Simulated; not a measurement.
# SnNH4O2F at 2 levels of theory: results, times and hardware

SnNH4O2F (SMILES [NH2][Sn]([OH])([OH])[F]) has 9 atoms, and is taken here as neutral and with spin multiplicity 1. A geometry optimisation at the B3LYP-D4/def2-SVP level (102 basis functions) took 3.3 min, on 2 threads of an Arm Neoverse N1. Every run below took under five minutes.

Neighbour distances at the start include: Sn–F 1.94 Å, Sn–O 1.93 to 1.97 Å, Sn–N 2.01 Å, O–H 1.03 Å. Geometry optimisations, run with an electronic-structure code. Settings: def2-SVP (102 functions); core potential.
- B3LYP-D4: 3.3 min on 2 threads of an Arm Neoverse N1; energy −521.63625 hartree, dipole 0.47 D
- r²SCANh: 70 s on 2 threads of an Intel Xeon 6975P-C (Granite Rapids); energy −521.46131 hartree, dipole 1.23 D

No cost ratio is given, since the runs differ in hardware.

The B3LYP-D4 run was launched with `dft run input.yaml --threads 2 --pin off --max-ram 3072MiB --backend cpu --events-out ev --progress --plain --runs-dir out`.

Each time is the wall time of a single run on a shared host, where other jobs can slow it. The program was a development build of December 2026, and later builds may differ in speed. Unless noted, its times include a search for a lower state from other starts. The results hold for the settings shown, and need not be converged.
